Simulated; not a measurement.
What PBE and CCSDT(Q) cost for CuOF

CuOF has 3 atoms, and is taken here with a charge of +1 and with spin multiplicity 4, which need not be its ground state. A run at the CCSDT(Q)/def2-SVP level (59 basis functions) finished in 25 s, on one NVIDIA H100 GPU and 2 threads of an AMD EPYC 7R13 (Zen 3). Every run below took under five minutes.

Neighbour distances: Cu–F 1.72 Å, Cu–O 1.68 Å. Single points, computed with an electronic-structure code. Settings: def2-SVP (59 functions); unrestricted.

Method    Energy (hartree)  Correlation energy (hartree)  Wall time  Hardware                                            Notes
PBE       −1814.30692       –                             14 s       1 thread, AMD EPYC 7R13 (Zen 3)
r²SCAN    −1814.63066       –                             20 s       1 thread, AMD EPYC 7R13 (Zen 3)                     also forces
HF        −1812.46495       –                             4.4 s      1 thread, AMD EPYC 7R13 (Zen 3)
B3LYP     −1814.74155       –                             6.5 s      1 thread, AMD EPYC 7R13 (Zen 3)
PBE0      −1814.27904       –                             9.0 s      1 thread, AMD EPYC 7R13 (Zen 3)                     also forces
ωB97X-V   −1814.46609       –                             22 s       1 thread, AMD EPYC 7R13 (Zen 3)
B2PLYP    −1814.21572       –                             6.5 s      1 thread, AMD EPYC 7R13 (Zen 3)                     11 frozen orbitals
RPA@PBE   −1813.25448       −1.03453                      16 s       1 thread, AMD EPYC 7R13 (Zen 3)                     11 frozen orbitals
CCSD(T)   −1813.02078       −0.55583                      67 s       1 thread, AMD EPYC 7R13 (Zen 3)                     11 frozen orbitals; also forces
CCSDT(Q)  −1813.03052       −0.56555                      25 s       1 × NVIDIA H100 + 2 threads, AMD EPYC 7R13 (Zen 3)  11 frozen orbitals

No ratio to PBE is drawn for the higher levels, because of different hardware or settings or searches for a lower state. CCSDT(Q) lies 9.74 millihartree below CCSD(T). The T1 diagnostic reaches 0.072, so coupled cluster is less dependable here than usual.

The CCSDT(Q) run was launched with:
    dft run in.yaml --threads 2 --pin off --events-out ev --progress --plain --max-ram 23808MiB --backend cuda --devices 0, --max-vram 18GiB

Each time is the wall time of a single run on a host shared with other jobs, which makes it rough. Other jobs may have used the GPU too. The program was a development build of December 2026, and later builds may differ in speed. Unless noted, its times include a search for a lower state from other starts. The results hold for the settings shown, and need not be converged.
